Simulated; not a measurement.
CH3OS: results and run times by method

CH3OS has 6 atoms, and is taken here as neutral and with spin multiplicity 2. A run at the CCSD(T)/def2-TZVPP level (146 basis functions) finished in 23 s, on 2 threads of an Intel Xeon 6975P-C (Granite Rapids). Every run below took under a minute.

Neighbour distances: C–S 1.64 Å, S–H 1.38 Å, O–H 0.96 to 0.97 Å. No bond of normal length joins CHS and H2O, which come within 2.19 Å. Single points, run with an electronic-structure code. Settings: def2-TZVPP (146 functions); unrestricted. Hardware for each run: 2 threads of an Intel Xeon 6975P-C (Granite Rapids).

Method     Energy (hartree)  Correlation energy (hartree)  Wall time  Notes
PBE-D4     −512.94285        –                             1.2 s
r²SCAN-D4  −513.15448        –                             2.3 s
B3LYP-D4   −513.26954        –                             1.6 s
PBE0-D4    −512.97318        –                             1.6 s
ωB97M-V    −513.17455        –                             4.3 s
CCSD(T)    −512.55687        −0.61528                      23 s       7 frozen orbitals

No ratio to PBE-D4 is drawn for the higher levels, because of different settings or searches for a lower state.

The CCSD(T) run was launched with:
    dft run in.yaml --threads 2 --pin off --events-out ev --progress --plain --max-ram 4352MiB

Each time is the wall time of a single run on a host shared with other jobs, which makes it rough. The times of the program are those of a development build of December 2026. Unless noted, its times include a search for a lower state from other starts. Results belong to these settings; their convergence is not shown here.
